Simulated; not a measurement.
# Timings for MgH2OClF: HF and B3LYP

MgH2OClF has 6 atoms, and is taken here as neutral and with spin multiplicity 1. A geometry optimisation at the B3LYP/def2-mTZVP level (85 basis functions) took 19 s, on 2 threads of an Intel Xeon Platinum 8375C (Ice Lake).

Neighbour distances at the start: Mg–Cl 2.19 Å, Mg–F 1.92 Å, O–H 0.97 Å. No bond of normal length joins MgClF and H2O, which come within 2.18 Å. Geometry optimisation, computed with an electronic-structure code. Settings: def2-mTZVP (85 functions). B3LYP took 19 s on 2 threads of an Intel Xeon Platinum 8375C (Ice Lake). Result: energy −836.83321 hartree, dipole 5.19 D.

Neighbour distances at the start: Mg–Cl 2.19 Å, Mg–F 1.90 Å, O–H 0.95 to 0.96 Å. No bond of normal length joins MgClF and H2O, which come within 2.18 Å. Geometry optimisation, run with an electronic-structure code. Settings: def2-SVP (74 functions); unrestricted. HF took 12 s on 2 threads of an Arm Neoverse V2. Result: energy −834.41086 hartree, dipole 6.22 D.

The B3LYP/def2-mTZVP run was launched with `dft run input.yaml --threads 2 --pin off --max-ram 3072MiB --backend cpu --events-out ev --progress --plain --runs-dir out`.

Times are wall-clock times, each measured once on a host shared with other jobs, which makes it rough. The times of the program are those of a development build of December 2026. Unless noted, its times include a search for a lower state from other starts. Results belong to these settings; their convergence is not shown here.
